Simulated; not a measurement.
# AlBSiH6SO: results and run times by method

AlBSiH6SO has 11 atoms, and is taken here as neutral and with spin multiplicity 1. A run at the CCSD(T)/def2-TZVPP level (272 basis functions) finished in 2.3 min, on 4 threads of an Arm Neoverse V1. Every run below took under five minutes.

Neighbour distances include: Si–S 2.29 Å, Si–O 1.62 Å, B–S 2.07 Å, Al–O 1.69 Å. Single points, computed with an electronic-structure code. Each run used 4 threads of an Arm Neoverse V1.

| Method | Basis | Energy (hartree) | Correlation energy (hartree) | HOMO–LUMO gap (eV) | Dipole (D) | Wall time | Notes |
| --- | --- | --- | --- | --- | --- | --- | --- |
| LDA | def2-TZVPP (272 functions) | −1029.51357 | – | 3.55 | – | 1.4 s |  |
| revPBE-D4 | def2-TZVPP (272 functions) | −1033.76172 | – | 3.71 | – | 2.5 s |  |
| B97M-V | def2-TZVPP (272 functions) | −1033.72271 | – | 4.03 | – | 11 s |  |
| r²SCAN-D4 | def2-TZVPP (272 functions) | −1033.82577 | – | 4.23 | 2.55 | 6.0 s | also forces |
| HSE06-D4 | def2-TZVPP (272 functions) | −1033.44268 | – | 4.74 | – | 4.2 s |  |
| PBE0-D4 | def2-TZVPP (272 functions) | −1033.46903 | – | 5.50 | – | 3.8 s |  |
| r²SCAN0-D4 | def2-TZVPP (272 functions) | −1033.80103 | – | 5.86 | – | 6.5 s |  |
| B2PLYP | def2-TZVPP (272 functions) | −1033.51516 | – | – | – | 7.0 s | 17 frozen orbitals |
| MP2 | def2-QZVPP (504 functions) | −1032.40349 | −0.78713 | – | – | 24 s | 17 frozen orbitals |
| RPA@PBE | def2-TZVPP (272 functions) | −1032.78340 | −1.26845 | – | – | 6.0 s | 17 frozen orbitals |
| CCSD(T) | def2-TZVPP (272 functions) | −1032.40048 | −0.81697 | – | – | 2.3 min | 17 frozen orbitals |

At the same numerical settings on the same kind of machine, B2PLYP/def2-TZVPP took about 4.8 times as long as LDA/def2-TZVPP, RPA@PBE/def2-TZVPP about 4.1 times and CCSD(T)/def2-TZVPP about 97 times. No ratio to LDA/def2-TZVPP is drawn for r²SCAN-D4/def2-TZVPP or MP2/def2-QZVPP, since the runs differ in settings.

The CCSD(T)/def2-TZVPP run was launched with `dft run in.yaml --threads 4 --pin off --events-out ev --progress --plain --max-ram 10444MiB`.

Each time is the wall time of a single run on a shared host, where other jobs can slow it. The program was a development build of December 2026, and later builds may differ in speed. Unless noted, its times include a search for a lower state from other starts. The results hold for the settings shown, and need not be converged.
